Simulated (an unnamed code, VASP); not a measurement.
# What r²SCAN cost for OsSbSe

The system is a crystal of composition OsSbSe. A relaxation of cell and atoms at the r²SCAN+rVV10 level (6 atoms, 12×12×2 k mesh) finished in 3.2 h in VASP, with 1 MPI rank on an Intel Xeon.

Starting cell: 6 atoms, space group P6_3mc, edges of 3.533, 3.533 and 11.909 Å, angles of 90°, 90° and 120°, 21.45 Å³ per atom. Relaxation of cell and atoms, run with VASP 6.6.1. Settings: plane waves to 660 eV with PAW (Os, Sb, Se); a 12×12×2 k mesh; no spin polarisation. r²SCAN+rVV10 took 3.2 h with 1 MPI rank on an Intel Xeon. Result: relaxed volume 22.16 Å³/atom, no gap.

The time of r²SCAN+rVV10 includes a first relaxation with PBE, which took 64 min.

Starting cell: 12 atoms, space group P1, edges of 6.985, 3.479 and 11.896 Å, angles of 89.8°, 91.2° and 119.6°, 20.95 Å³ per atom. Relaxation of cell and atoms, run with the unnamed code. Further output: fields on a grid. Settings: plane waves to 420 eV with PAW; a 6×6×2 k mesh; no spin polarisation. PBEsol result: relaxed volume 21.53 Å³/atom, no gap.

Each step of the r²SCAN+rVV10 run was launched with `mpirun -np 1 vasp_std > vasp.out`.

Times are wall-clock times, each measured once on a shared host, where other jobs can slow it. Results belong to these settings; their convergence is not shown here.
